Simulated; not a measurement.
# What r²SCAN and CCSD(T) cost for C2H8N2OSi2

C2H8N2OSi2 has 15 atoms, and is taken here as neutral and with spin multiplicity 1. A run at the CCSD(T)/def2-SVP level (146 basis functions) finished in 32 s, on 4 threads of an Arm Neoverse V1. Every run below took under a minute.

Neighbour distances include: Si–Si 2.59 Å, Si–N 1.74 to 1.78 Å, C–O 1.21 Å, C–N 1.37 Å. Single points, run with an electronic-structure code. Each run used 4 threads of an Arm Neoverse V1.

| Method | Basis | Energy (hartree) | Correlation energy (hartree) | Wall time | Notes |
| --- | --- | --- | --- | --- | --- |
| MP2 | def2-TZVPP (351 functions) | −843.47111 | −1.20189 | 11 s | 15 frozen orbitals |
| CCSD(T) | def2-SVP (146 functions) | −842.80245 | −1.05588 | 32 s | 15 frozen orbitals |

No ratio is drawn from the two times, since the runs differ in settings.

Another geometry was used too. Neighbour distances include: Si–Si 2.64 Å, Si–N 1.73 to 1.77 Å, C–O 1.22 Å, C–N 1.34 Å. Single point, run with an electronic-structure code. Settings: def2-SVP (146 functions); no search from other starts. r²SCAN-D4 took 2.6 s on 4 threads of an Arm Neoverse V1. Result: energy −844.25541 hartree.

The CCSD(T)/def2-SVP run was launched with `dft run input.yaml --threads 4 --pin off --max-ram 7830MiB --events-out events.jsonl --progress --plain --runs-dir runs`.

Times are wall-clock times, each measured once on a host shared with other jobs, which makes it rough. The times of the program are those of a development build of December 2026. Unless noted, its times include a search for a lower state from other starts. The results hold for the settings shown, and need not be converged.
